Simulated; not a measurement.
# How long does HSE06 take for GaN?

The system is a periodic cell of composition GaN. A run at the HSE06 level (128 atoms, 1×1×1 shifted k mesh) needed 77 s, on one NVIDIA H100 GPU and 11 threads of an AMD EPYC 7R13 (Zen 3). Every run below took under five minutes.

Cell: 128 atoms, space group F-43m, edges of 12.723 Å, angles of 60°, 11.38 Å³ per atom. Single points with forces, populations and analysis of states, computed with an electronic-structure code. Settings: a 1×1×1 shifted k mesh; no spin polarisation; symmetry off. Hardware for each run: one NVIDIA H100 GPU and 11 threads of an AMD EPYC 7R13 (Zen 3).
- PBEsol (plane waves to 420 eV with PAW; also stress): 17 s; gap 2.16 eV
- r²SCAN (plane waves to 500 eV with PAW): 22 s; gap 2.62 eV
- HSE06 (plane waves to 420 eV with PAW): 77 s; gap 3.47 eV

No ratio to PBEsol is drawn for r²SCAN or HSE06, since the runs differ in settings. From PBEsol to HSE06 the gap goes from 2.16 to 3.47 eV.

The HSE06 run was launched with `dft run in.yaml --threads 11 --pin off --max-ram 161500MiB --runs-dir r --events-out ev --progress --plain --backend cuda --devices 0, --max-vram 75GiB`.

Each time is the wall time of a single run on a host shared with other jobs, which makes it rough. Other jobs may have used the GPU too. The times of the program are those of a development build of December 2026. Gaps are read on the k mesh, which can miss the band edges. The results hold for the settings shown, and need not be converged.
